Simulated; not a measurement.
# TiGe at 2 levels of theory: results, times and hardware

The system is a crystal of composition TiGe. A relaxation of cell and atoms at the r²SCAN level (4 atoms, 6×6×4 k mesh) took 3.0 min, on 1 thread of an Intel Xeon Platinum 8259CL (Cascade Lake).

Starting cell: 4 atoms, space group P6_3mc, edges of 4.440, 4.440 and 7.339 Å, angles of 90°, 90° and 120°, 31.33 Å³ per atom. Relaxation of cell and atoms, computed with an electronic-structure code. Settings: plane waves to 500 eV with PAW; a 6×6×4 k mesh; no spin polarisation. r²SCAN took 3.0 min on 1 thread of an Intel Xeon Platinum 8259CL (Cascade Lake). Result: relaxed volume 21.39 Å³/atom, no gap.

Starting cell: 4 atoms, space group P6_3/mmc, edges of 3.590, 3.590 and 4.993 Å, angles of 90°, 90° and 120°, 13.93 Å³ per atom. Relaxation of cell and atoms, run with an electronic-structure code. Settings: plane waves to 420 eV with PAW; a 6×6×4 k mesh; no spin polarisation. PBE took 18 s on 1 thread of an Arm Neoverse V2. Result: relaxed volume 17.61 Å³/atom, no gap.

The r²SCAN run was launched with `dft run input.yaml --threads 1 --pin off --max-ram 2560MiB --backend cpu --events-out ev --progress --plain --runs-dir out`.

Each time is the wall time of a single run on a shared host, where other jobs can slow it. The times of the program are those of a development build of December 2026. Results belong to these settings; their convergence is not shown here.
